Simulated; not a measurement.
# The cost of calculations on AlBH2Cl2

AlBH2Cl2 has 6 atoms, and is taken here as neutral and with spin multiplicity 1. A run at the CCSD(T)/def2-TZVPP level (185 basis functions) needed 59 s, on 2 threads of an Arm Neoverse V1. Every run below took under five minutes.

Neighbour distances include: Al–Cl 2.11 Å, B–Cl 1.68 Å, Al–B 2.04 Å, Cl–H 1.50 Å. Single points, computed with an electronic-structure code. Settings: def2-TZVPP (185 functions). Hardware for each run: 2 threads of an Arm Neoverse V1.
- PBE-D4: 2.5 s; energy −1188.29633 hartree
- r²SCAN-D4: 6.0 s; energy −1188.73879 hartree
- B3LYP-D4: 3.6 s; energy −1188.90700 hartree
- PBE0-D4: 4.6 s; energy −1188.38853 hartree, HOMO–LUMO gap 3.14 eV
- ωB97M-V: 13 s; energy −1188.75358 hartree
- CCSD(T) (16 frozen orbitals): 59 s; energy −1187.35128 hartree, correlation energy −0.65323 hartree

With matching settings and hardware, r²SCAN-D4 took about 2.4 times as long as PBE-D4, ωB97M-V about 5.0 times and CCSD(T) about 24 times.

The CCSD(T) run was launched with `dft run in.yaml --threads 2 --pin off --events-out ev --progress --plain --max-ram 4352MiB`.

Each time is the wall time of a single run on a host shared with other jobs, which makes it rough. The times of the program are those of a development build of December 2026. Unless noted, its times include a search for a lower state from other starts. The results hold for the settings shown, and need not be converged.
